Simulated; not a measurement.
# How long does r²SCAN take for RuCo?

The system is a crystal of composition RuCo. A relaxation of cell and atoms at the r²SCAN level (2 atoms, 6×6×6 k mesh) took 25 s, on 1 thread of an Intel Xeon Platinum 8259CL (Cascade Lake). Every run below took under a minute.

Starting cell: 2 atoms, space group Pm-3m, edges of 2.935 Å, angles of 90°, 12.64 Å³ per atom. Relaxations of cell and atoms, run with an electronic-structure code. Further output: populations. Settings: spin-polarised.
- PBE (plane waves to 420 eV with PAW; 18×18×18 mesh): 24 s on 1 thread of an AMD EPYC 9B45 (Zen 5); relaxed volume 12.53 Å³/atom, no gap, net moment 1.74 μB
- r²SCAN (plane waves to 500 eV with PAW; 6×6×6 mesh): 25 s on 1 thread of an Intel Xeon Platinum 8259CL (Cascade Lake); relaxed volume 13.03 Å³/atom, no gap, net moment 3.85 μB

No ratio is drawn from the two times, since the runs differ in hardware and settings.

The r²SCAN run was launched with `dft run input.yaml --threads 1 --pin off --max-ram 2560MiB --backend cpu --events-out ev --progress --plain --runs-dir out`.

Times are wall-clock times, each measured once on a host shared with other jobs, which makes it rough. The program was a development build of December 2026, and later builds may differ in speed. With spin, its times can include a search for a lower state. Some runs may not have reached the lowest state. Results belong to these settings; their convergence is not shown here.
